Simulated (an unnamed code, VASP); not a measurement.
# Timings for Hf9O21: r²SCAN

The system is a slab of composition Hf9O21. A run at the r²SCAN+rVV10 level (30 atoms, 9×9×1 k mesh) finished in 43 s in the unnamed code, on one NVIDIA H100 GPU and 5 threads of an AMD EPYC 7R13 (Zen 3).

Cell: 30 atoms, edges of 6.182, 6.182 and 30.694 Å, angles of 90°, 90° and 120°. Single point with forces, computed with the unnamed code. Settings: plane waves to 500 eV with PAW (an earlier set); a 9×9×1 k mesh; no spin polarisation. r²SCAN+rVV10 took 43 s on one NVIDIA H100 GPU and 5 threads of an AMD EPYC 7R13 (Zen 3). Result: no gap, largest force 1.717 eV/Å.

The forces show that the atoms are well away from equilibrium. A busy host probably lengthened the run of r²SCAN+rVV10.

Another structure of this composition: 30 atoms, edges of 6.244, 6.244 and 26.310 Å, angles of 90°, 90° and 120°. Single point with forces and stress, run with VASP 6.6.1. Settings: plane waves to 520 eV with PAW (Hf_pv, O); a 6×6×1 k mesh; no spin polarisation; PBE with 1 MPI rank on an Intel Xeon (Emerald Rapids). Result: gap 3.10 eV, largest force 0.308 eV/Å.

Times are wall-clock times, each measured once on a shared host, where other jobs can slow it. Other jobs may have used the GPU too. The unnamed code was a development build of December 2026, and later builds may differ in speed. Gaps lie between the cell's highest filled and lowest empty level on the k mesh. The results hold for the settings shown, and need not be converged.
